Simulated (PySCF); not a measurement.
# The cost of calculations on CeNH6

CeNH6 has 8 atoms, and is taken here as neutral and with spin multiplicity 1. A run at the r²SCAN level (77 basis functions) finished in 18 s in PySCF, on 2 threads of an Intel Xeon at 2.5 GHz (Skylake/Cascade Lake), building on an earlier run.

Neighbour distances: Ce–N 2.66 Å, Ce–H 2.13 Å, N–H 1.02 Å. Single points with forces, computed with PySCF 2.14.0. Settings: Ce lcecp-1-SVP with ECP47, H def2-SVP, N def2-SVP (77 functions); density fitting; one f electron in the core, outside the multiplicity; started from an earlier run. Each one ran with 2 threads of an Intel Xeon at 2.5 GHz (Skylake/Cascade Lake).
- BP86: 13 s; energy −90.56836 hartree, HOMO–LUMO gap 3.35 eV, dipole 6.30 D
- r²SCAN: 18 s; energy −90.47169 hartree, HOMO–LUMO gap 3.89 eV, dipole 6.31 D

No cost ratio is given, because of a start from an earlier run.

The r²SCAN run was launched with `OMP_NUM_THREADS=2 python run.py`.

Times are wall-clock times, each measured once on a host shared with other jobs, which makes it rough. The results hold for the settings shown, and need not be converged.
